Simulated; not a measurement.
# Timings for C4H6Na: HF and r²SCAN

C4H6Na (SMILES CC[C]1[CH][Na]1) has 11 atoms, and is taken here as neutral and with spin multiplicity 2. A run at the r²SCAN-D4/def2-SVP level (101 basis functions) finished in 4.8 s, on 2 threads of an Arm Neoverse V1.

Neighbour distances: Na–C 2.47 to 2.87 Å, C–C 1.24 to 1.53 Å, C–H 1.07 to 1.13 Å. Single points, run with an electronic-structure code. Settings: unrestricted. Each run used 2 threads of an Arm Neoverse V1.
- r²SCAN-D4 (def2-SVP, 101 functions; no search from other starts): 4.8 s; energy −317.92801 hartree
- HF (STO-3G, 35 functions): 0.20 s; energy −312.77730 hartree

No ratio is drawn from the two times, since the runs differ in settings.

The r²SCAN-D4/def2-SVP run was launched with `dft run input.yaml --threads 2 --pin off --max-ram 4350MiB --events-out events.jsonl --progress --plain --runs-dir runs`.

Times are wall-clock times, each measured once on a host shared with other jobs, which makes it rough. The times of the program are those of a development build of December 2026. Unless noted, its times include a search for a lower state from other starts. The results hold for the settings shown, and need not be converged.
